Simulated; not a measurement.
# C2H4Si: results and run times by method

C2H4Si (SMILES [CH2][Si-]=C) has 7 atoms, and is taken here with a charge of −1 and with spin multiplicity 2. A run at the CCSD(T)/def2-SVPD level (96 basis functions) finished in 39 s, on 2 threads of an AMD EPYC (Zen 3). Every run below took under a minute.

Neighbour distances: Si–C 1.84 Å, C–H 1.11 Å. Single points, computed with an electronic-structure code. Settings: unrestricted. Hardware for each run: 2 threads of an AMD EPYC (Zen 3).
- PBE0 (def2-TZVPD, 153 functions; also forces): 11 s; energy −367.84390 hartree
- MP2 (def2-TZVPPD, 190 functions; 7 frozen orbitals): 24 s; energy −367.37130 hartree, correlation energy −0.42847 hartree
- CCSD(T) (def2-SVPD, 96 functions; 7 frozen orbitals): 39 s; energy −367.18946 hartree, correlation energy −0.43450 hartree

No ratio to PBE0/def2-TZVPD is drawn for MP2/def2-TZVPPD or CCSD(T)/def2-SVPD, since the runs differ in settings. ⟨S²⟩ of the unrestricted determinant reaches 1.09, against 0.75 for a pure spin state.

Another geometry was used too. Neighbour distances: Si–C 1.80 Å, C–H 1.10 Å. Single point, run with an electronic-structure code. Settings: def2-SVPD (96 functions); unrestricted; no search from other starts. r²SCAN-D4 took 6.0 s on 2 threads of an AMD EPYC (Zen 3). Result: energy −367.79864 hartree.

The CCSD(T)/def2-SVPD run was launched with `dft run input.yaml --threads 2 --pin off --max-ram 4350MiB --events-out events.jsonl --progress --plain --runs-dir runs`.

Times are wall-clock times, each measured once on a host shared with other jobs, which makes it rough. The times of the program are those of a development build of December 2026. Unless noted, its times include a search for a lower state from other starts. The results hold for the settings shown, and need not be converged.
